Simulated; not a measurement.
What PBE and PBE0 cost for Mg2H4

Mg2H4 has 6 atoms, and is taken here as neutral and with spin multiplicity 3, which need not be its ground state. A run at the PBE0-D4/def2-TZVP level (88 basis functions) needed 1.6 s, on 4 threads of an Arm Neoverse V1.

Neighbour distances: Mg–Mg 2.79 Å, Mg–H 1.70 to 1.88 Å. Single points, run with an electronic-structure code. Settings: def2-TZVP (88 functions); unrestricted; no search from other starts. Hardware for each run: 4 threads of an Arm Neoverse V1.

Method     Energy (hartree)  Wall time  Notes
PBE-D4     −402.10662        0.95 s     started from an earlier run
r²SCAN-D4  −402.30611        2.7 s      started from an earlier run
PBE0-D4    −402.13350        1.6 s

No ratio to PBE-D4 is drawn for r²SCAN-D4 or PBE0-D4, because of different settings or a start from an earlier run.

The PBE0-D4 run was launched with:
    dft run in.yaml --threads 4 --pin off --events-out ev --progress --plain --max-ram 3916MiB

Each time is the wall time of a single run on a shared host, where other jobs can slow it. The times of the program are those of a development build of December 2026. Results belong to these settings; their convergence is not shown here.
